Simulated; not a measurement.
# Timings for C4H4Li: r²SCAN, CCSD(T) and more

C4H4Li (SMILES [Li][C]=C=CC) has 9 atoms, and is taken here as neutral and with spin multiplicity 2. A run at the CCSD(T)/def2-SVP level (85 basis functions) needed 12 s, on 2 threads of an Intel Xeon at 2.7 GHz. Every run below took under a minute.

Neighbour distances: C–C 1.26 to 1.49 Å, Li–C 1.88 Å, C–H 1.10 to 1.11 Å. Single points, run with an electronic-structure code. Settings: unrestricted. Hardware for each run: 2 threads of an Intel Xeon at 2.7 GHz.
- PBE0 (def2-TZVPD, 201 functions; also forces): 7.2 s; energy −162.09333 hartree, dipole 5.98 D
- MP2 (def2-TZVPP, 199 functions; 4 frozen orbitals): 6.6 s; energy −161.86167 hartree, correlation energy −0.63537 hartree
- CCSD(T) (def2-SVP, 85 functions; 4 frozen orbitals): 12 s; energy −161.61579 hartree, correlation energy −0.56557 hartree

No ratio to PBE0/def2-TZVPD is drawn for MP2/def2-TZVPP or CCSD(T)/def2-SVP, since the runs differ in settings. ⟨S²⟩ of the unrestricted determinant reaches 0.99, against 0.75 for a pure spin state.

Another geometry was used too. Neighbour distances: C–C 1.24 to 1.49 Å, Li–C 1.84 Å, C–H 1.08 to 1.09 Å. Single point, run with an electronic-structure code. Settings: def2-SVP (85 functions); unrestricted; no search from other starts. r²SCAN-D4 took 2.0 s on 2 threads of an Intel Xeon at 2.7 GHz. Result: energy −162.03011 hartree.

The CCSD(T)/def2-SVP run was launched with `dft run input.yaml --threads 2 --pin off --max-ram 4350MiB --events-out events.jsonl --progress --plain --runs-dir runs`.

Each time is the wall time of a single run on a shared host, where other jobs can slow it. The times of the program are those of a development build of December 2026. Unless noted, its times include a search for a lower state from other starts. Results belong to these settings; their convergence is not shown here.
